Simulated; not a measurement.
# What MP2 and CCSD(T) cost for AlSi3H6F

AlSi3H6F has 11 atoms, and is taken here as neutral and with spin multiplicity 1. A run at the CCSD(T)/def2-SVP level (116 basis functions) took 5.4 s, on 2 threads of an Intel Xeon 6975P-C (Granite Rapids). Every run below took under ten seconds.

Neighbour distances include: Si–Si 2.27 to 2.36 Å, Al–Si 2.38 to 2.72 Å, Si–F 1.63 Å, Si–H 1.49 to 1.56 Å. Single points, run with an electronic-structure code. Hardware for each run: 2 threads of an Intel Xeon 6975P-C (Granite Rapids).
- MP2 (def2-TZVPP, 283 functions; 21 frozen orbitals): 6.0 s; energy −1212.42398 hartree, correlation energy −0.70378 hartree
- CCSD(T) (def2-SVP, 116 functions; 21 frozen orbitals): 5.4 s; energy −1211.82315 hartree, correlation energy −0.63017 hartree

No ratio is drawn from the two times, since the runs differ in settings.

The CCSD(T)/def2-SVP run was launched with `dft run input.yaml --threads 2 --pin off --max-ram 4350MiB --events-out events.jsonl --progress --plain --runs-dir runs`.

Times are wall-clock times, each measured once on a host shared with other jobs, which makes it rough. The program was a development build of December 2026, and later builds may differ in speed. Unless noted, its times include a search for a lower state from other starts. Results belong to these settings; their convergence is not shown here.
